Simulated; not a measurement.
# GaGePH at 13 levels of theory: results, times and hardware

GaGePH has 4 atoms, and is taken here with a charge of +1 and with spin multiplicity 1. A run at the CCSDT(Q)/cc-pVDZ level (77 basis functions) finished in 21 s, on 1 thread of an Arm Neoverse V1. Every run below took under five minutes.

Neighbour distances: Ga–Ge 2.73 Å, Ge–P 2.23 Å, Ga–P 2.44 Å, P–H 1.42 Å. Single points, computed with an electronic-structure code. Hardware for each run: 1 thread of an Arm Neoverse V1.

| Method | Basis | Energy (hartree) | Correlation energy (hartree) | Wall time | Notes |
| --- | --- | --- | --- | --- | --- |
| PBE | cc-pVDZ (77 functions) | −4342.70882 | – | 20 s | unrestricted |
| r²SCAN | cc-pVDZ (77 functions) | −4343.40397 | – | 88 s | unrestricted; also forces |
| HF | cc-pVDZ (77 functions) | −4339.60146 | – | 30 s | unrestricted |
| B3LYP | cc-pVDZ (77 functions) | −4343.57966 | – | 10 s | unrestricted |
| PBE0 | cc-pVDZ (77 functions) | −4342.81938 | – | 15 s | unrestricted; also forces |
| r²SCANh | cc-pVDZ (77 functions) | −4343.38263 | – | 59 s | unrestricted |
| B2PLYP | cc-pVDZ (77 functions) | −4342.50194 | – | 22 s | 33 frozen orbitals; unrestricted |
| MP2 | cc-pVDZ (77 functions) | −4339.82470 | −0.22325 | 40 s | 33 frozen orbitals; unrestricted |
| RPA@PBE | cc-pVDZ (77 functions) | −4339.97906 | −0.42286 | 26 s | 33 frozen orbitals; unrestricted |
| SC-NEVPT2(8,8) | cc-pVDZ (77 functions) | −4339.83499 | – | 67 s | frozen core |
| CCSD(T) | cc-pVDZ (77 functions) | −4339.88054 | −0.27979 | 19 s | 33 frozen orbitals; also forces |
| CCSDT | 6-31G (73 functions) | −4339.11025 | −0.17287 | 69 s | 33 frozen orbitals; also forces |
| CCSDT(Q) | cc-pVDZ (77 functions) | −4339.88328 | −0.28253 | 21 s | 33 frozen orbitals |

At the same numerical settings on the same kind of machine, CCSDT(Q)/cc-pVDZ took about 0.31 times as long as SC-NEVPT2(8,8)/cc-pVDZ. A ratio under one can come from fewer iterations or a quieter host. No ratio to SC-NEVPT2(8,8)/cc-pVDZ is drawn for CCSD(T)/cc-pVDZ or CCSDT/6-31G, since the runs differ in settings. ⟨S²⟩ of the unrestricted determinant reaches 0.30, against 0.00 for a pure spin state. CCSDT(Q)/cc-pVDZ lies 2.74 millihartree below CCSD(T)/cc-pVDZ.

The CCSDT(Q)/cc-pVDZ run was launched with `dft run in.yaml --threads 1 --pin off --events-out ev --progress --plain --max-ram 2393MiB`.

Times are wall-clock times, each measured once on a shared host, where other jobs can slow it. The times of the program are those of a development build of December 2026. Unless noted, its times include a search for a lower state from other starts. The results hold for the settings shown, and need not be converged.
